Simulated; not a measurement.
# How long does r²SCAN take for ZrPtTe3?

The system is a crystal of composition ZrPtTe3. A relaxation of cell and atoms at the r²SCAN+rVV10 level (5 atoms, 8×8×8 k mesh) needed 3.8 min, on 2 threads of an Arm Neoverse V2. Every run below took under five minutes.

Starting cell: 5 atoms, space group I4mm, edges of 8.053 Å, angles of 147.5°, 147.5° and 46.6°, 30.06 Å³ per atom. Relaxation of cell and atoms, run with an electronic-structure code. Settings: plane waves to 500 eV with PAW; an 8×8×8 k mesh; no spin polarisation. r²SCAN+rVV10 took 3.8 min on 2 threads of an Arm Neoverse V2. Result: relaxed volume 30.94 Å³/atom, no gap.

Starting cell: 5 atoms, space group I4mm, edges of 6.895 Å, angles of 137.2°, 137.2° and 62.2°, 29.95 Å³ per atom. Relaxation of cell and atoms, run with an electronic-structure code. Settings: plane waves to 420 eV with PAW; a 6×6×6 k mesh; no spin polarisation. PBEsol took 2.4 min on 2 threads of an Arm Neoverse V2. Result: relaxed volume 30.06 Å³/atom, no gap.

The r²SCAN+rVV10 run was launched with `dft run input.yaml --threads 2 --pin off --max-ram 2211MiB --backend cpu --events-out ev --progress --plain --runs-dir out`.

Times are wall-clock times, each measured once on a shared host, where other jobs can slow it. The times of the program are those of a development build of December 2026. The results hold for the settings shown, and need not be converged.
